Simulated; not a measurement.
# In4SeS at 2 levels of theory: results, times and hardware

The system is a crystal of composition In4SeS. A run at the r²SCAN level (6 atoms, 10×10×4 k mesh) took 97 s, on 1 thread of an AMD EPYC 7R43 (Zen 3). Every run below took under ten minutes.

Starting cell: 6 atoms, space group C2/m, edges of 4.080, 4.080 and 11.856 Å, angles of 99°, 99° and 61°, 28.28 Å³ per atom. Relaxation of cell and atoms, computed with an electronic-structure code. Settings: plane waves to 420 eV with PAW; a 10×10×4 k mesh; no spin polarisation. PBE took 7.7 min on 1 thread of an AMD EPYC 7R43 (Zen 3). Result: relaxed volume 28.40 Å³/atom, no gap.

Another cell: 6 atoms, space group R-3m, edges of 4.082, 4.082 and 12.036 Å, angles of 99.8°, 99.8° and 60°, 28.40 Å³ per atom. Single point with forces and stress, computed with an electronic-structure code. Settings: plane waves to 500 eV with PAW; a 10×10×4 k mesh; no spin polarisation. r²SCAN took 97 s on 1 thread of an AMD EPYC 7R43 (Zen 3). Result: no gap, pressure −1.2 GPa, largest force 0.033 eV/Å.

The r²SCAN run was launched with `dft run input.yaml --threads 1 --pin off --max-ram 2560MiB --backend cpu --events-out ev --progress --plain --runs-dir out`.

Times are wall-clock times, each measured once on a shared host, where other jobs can slow it. The program was a development build of December 2026, and later builds may differ in speed. Results belong to these settings; their convergence is not shown here.
